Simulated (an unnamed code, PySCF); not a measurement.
# What PBE0 cost for C2H3F3O

C2H3F3O (SMILES C=O.FC(F)F) has 9 atoms, and is taken here as neutral and with spin multiplicity 1. An NMR calculation at the PBE0/pcSseg-2 level (258 basis functions) took 37 s in PySCF, on 1 thread of an Arm Neoverse V2.

Neighbour distances: C–F 1.33 to 1.34 Å, C–O 1.20 Å, C–H 1.10 to 1.11 Å. No bond of normal length joins CHF3 and CH2O, which come within 2.24 Å. NMR calculation with field gradients, computed with PySCF 2.14.0 (with in-house routines). Settings: pcSseg-2 (258 functions); density fitting. PBE0 took 37 s on 1 thread of an Arm Neoverse V2. Result: mean C shielding 16.0 ppm, mean H shielding 22.04 ppm, HOMO–LUMO gap 6.55 eV.

Another geometry was used too. Neighbour distances: C–F 1.33 to 1.34 Å, C–O 1.20 Å, C–H 1.10 to 1.11 Å. No bond of normal length joins CHF3 and CH2O, which come within 2.32 Å. Single point, computed with the unnamed code. Settings: aug-cc-pVQZ (618 functions), ωB97X. Result: energy −452.86116 hartree, HOMO–LUMO gap 11.32 eV.

The ωB97X/aug-cc-pVQZ run was launched with `dft run input.yaml --threads 4 --pin off --max-ram 10800MiB --backend cpu --events-out ev --progress --plain --runs-dir out`.

Each time is the wall time of a single run on a shared host, where other jobs can slow it. The unnamed code was a development build of December 2026. Results belong to these settings; their convergence is not shown here.
